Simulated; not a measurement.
Timings for K3HF4: PBE and r²SCAN

The system is a crystal of composition K3HF4. A run at the r²SCAN level (8 atoms, 8×6×2 k mesh) finished in 26 s, on 1 thread of an Intel Xeon Platinum 8259CL (Cascade Lake). Every run below took under a minute.

Cell: 8 atoms, space group Pmmm, edges of 3.450, 3.593 and 11.517 Å, angles of 90°, 17.85 Å³ per atom. Single points with forces and stress, computed with an electronic-structure code. Settings: no spin polarisation. Each one ran with 1 thread of an Intel Xeon Platinum 8259CL (Cascade Lake).

Method  Basis        k mesh  Gap (eV)  Pressure (GPa)  Largest force (eV/Å)  Wall time
PBE     PAW, 420 eV  4×4×1   4.90      0.0             0.002                 3.0 s
r²SCAN  PAW, 500 eV  8×6×2   5.52      −1.9            0.215                 26 s

No ratio is drawn from the two times, since the runs differ in settings.

The r²SCAN run was launched with:
    dft run input.yaml --threads 1 --pin off --max-ram 2560MiB --backend cpu --events-out ev --progress --plain --runs-dir out

Each time is the wall time of a single run on a shared host, where other jobs can slow it. The times of the program are those of a development build of December 2026. Gaps are read on the k mesh, which can miss the band edges. The results hold for the settings shown, and need not be converged.
